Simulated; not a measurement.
# Timings for C5H10S: r²SCAN, CCSD(T) and more

C5H10S (SMILES CC1(S)CCC1) has 16 atoms, and is taken here as neutral and with spin multiplicity 1. A run at the CCSD(T)/def2-SVP level (138 basis functions) needed 41 s, on 2 threads of an Arm Neoverse V2.

Neighbour distances: C–S 1.85 Å, C–C 1.53 to 1.56 Å, S–H 1.35 Å, C–H 1.10 Å. Single points, run with an electronic-structure code. Hardware for each run: 2 threads of an Arm Neoverse V2.

| Method | Basis | Energy (hartree) | Correlation energy (hartree) | Wall time | Notes |
| --- | --- | --- | --- | --- | --- |
| MP2 | def2-TZVPP (337 functions) | −593.78562 | −1.04168 | 20 s | 10 frozen orbitals |
| CCSD(T) | def2-SVP (138 functions) | −593.34335 | −0.94693 | 41 s | 10 frozen orbitals |

No cost ratio is given, since the runs differ in settings.

Another geometry was used too. Neighbour distances: C–S 1.84 Å, C–C 1.52 to 1.54 Å, S–H 1.33 Å, C–H 1.09 Å. Single point, run with an electronic-structure code. Settings: def2-SVP (138 functions); no search from other starts. r²SCAN-D4 took 3.3 s on 2 threads of an Arm Neoverse V2. Result: energy −594.29944 hartree, HOMO–LUMO gap 5.72 eV.

The CCSD(T)/def2-SVP run was launched with `dft run input.yaml --threads 2 --pin off --max-ram 5220MiB --events-out events.jsonl --progress --plain --runs-dir runs`.

Times are wall-clock times, each measured once on a host shared with other jobs, which makes it rough. The times of the program are those of a development build of December 2026. Unless noted, its times include a search for a lower state from other starts. The results hold for the settings shown, and need not be converged.
